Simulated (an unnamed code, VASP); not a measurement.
# Timings for KO3I: PBE and r²SCAN

The system is a periodic cell of composition KO3I. A run at the r²SCAN level (40 atoms, 3×3×3 k mesh) took 8.7 min in the unnamed code, on 1 thread of an Arm Neoverse V2.

Cell: 40 atoms, space group R3, edges of 8.896 Å, angles of 89.7°, 17.60 Å³ per atom. Single points with forces, stress, populations and field gradients, run with the unnamed code. Settings: a 3×3×3 k mesh; no spin polarisation. Each one ran with 1 thread of an Arm Neoverse V2.

| Method | Basis | Gap (eV) | Pressure (GPa) | Largest force (eV/Å) | Wall time |
| --- | --- | --- | --- | --- | --- |
| PBE | PAW, 420 eV | 2.99 | 4.1 | 0.908 | 3.9 min |
| r²SCAN | PAW, 500 eV | 3.34 | 0.5 | 0.085 | 8.7 min |

No ratio is drawn from the two times, since the runs differ in settings.

The cell is the same as above. Single point with forces, stress and field gradients, run with VASP 6.6.1. Settings: plane waves to 580 eV with PAW (I, K_sv, O); a 3×3×3 k mesh; no spin polarisation. Result: gap 3.30 eV, pressure 0.0 GPa, largest force 0.072 eV/Å.

The r²SCAN (unnamed code) run was launched with `dft run input.yaml --threads 1 --pin off --max-ram 3072MiB --backend cpu --events-out ev --progress --plain --runs-dir out`.

Times are wall-clock times, each measured once on a host shared with other jobs, which makes it rough. The unnamed code was a development build of December 2026, and later builds may differ in speed. Gaps are read on the k mesh, which can miss the band edges. Results belong to these settings; their convergence is not shown here.
